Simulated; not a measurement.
# How long does r²SCAN take for GaB3As4?

The system is a periodic cell of composition GaB3As4. A relaxation of cell and atoms at the r²SCAN level (16 atoms, 4×4×4 k mesh) finished in 89 s, on 8 threads of an Intel Xeon Platinum 8488C (Sapphire Rapids). Every run below took under five minutes.

Starting cell: 16 atoms, space group P1, edges of 6.119, 6.119 and 7.065 Å, angles of 90°, 106.8° and 99.6°, 15.59 Å³ per atom. Relaxations of cell and atoms, run with an electronic-structure code. Settings: a 4×4×4 k mesh; no spin polarisation.
- LDA (plane waves to 420 eV with PAW (an earlier set)): 43 s on 8 threads of an Intel Xeon 6975P-C (Granite Rapids); relaxed volume 15.13 Å³/atom, gap 0.86 eV
- PBE (plane waves to 420 eV with PAW (an earlier set)): 45 s on 8 threads of an Intel Xeon 6975P-C (Granite Rapids); relaxed volume 15.99 Å³/atom, gap 0.97 eV
- r²SCAN (plane waves to 500 eV with PAW (an earlier set)): 89 s on 8 threads of an Intel Xeon Platinum 8488C (Sapphire Rapids); relaxed volume 15.66 Å³/atom, gap 1.21 eV

No ratio to PBE is drawn for r²SCAN, since the runs differ in hardware and settings.

The r²SCAN run was launched with `dft run input.yaml --threads 8 --pin off --max-ram 22528MiB --backend cpu --events-out ev --progress --plain --runs-dir out`.

Each time is the wall time of a single run on a host shared with other jobs, which makes it rough. The program was a development build of December 2026, and later builds may differ in speed. Gaps are read on the k mesh, which can miss the band edges. Results belong to these settings; their convergence is not shown here.
